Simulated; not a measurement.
# How long does r²SCAN take for C2H6AlFO?

C2H6AlFO has 11 atoms, and is taken here as neutral and with spin multiplicity 1. A run at the r²SCAN-D4/def2-SVP level (104 basis functions) needed 2.0 s, on 2 threads of an AMD EPYC 7R43 (Zen 3). Every run below took under ten seconds.

Neighbour distances include: Al–O 1.86 Å, Al–C 1.98 to 2.03 Å, C–F 1.38 Å, C–O 1.47 Å. Single points, run with an electronic-structure code. Each one ran with 2 threads of an AMD EPYC 7R43 (Zen 3).
- r²SCAN-D4 (def2-SVP, 104 functions; no search from other starts): 2.0 s; energy −496.86722 hartree, HOMO–LUMO gap 5.90 eV
- HF (STO-3G, 35 functions): 0.28 s; energy −489.20537 hartree

No cost ratio is given, since the runs differ in settings.

The r²SCAN-D4/def2-SVP run was launched with `dft run input.yaml --threads 2 --pin off --max-ram 5220MiB --events-out events.jsonl --progress --plain --runs-dir runs`.

Times are wall-clock times, each measured once on a shared host, where other jobs can slow it. The times of the program are those of a development build of December 2026. Unless noted, its times include a search for a lower state from other starts. Results belong to these settings; their convergence is not shown here.
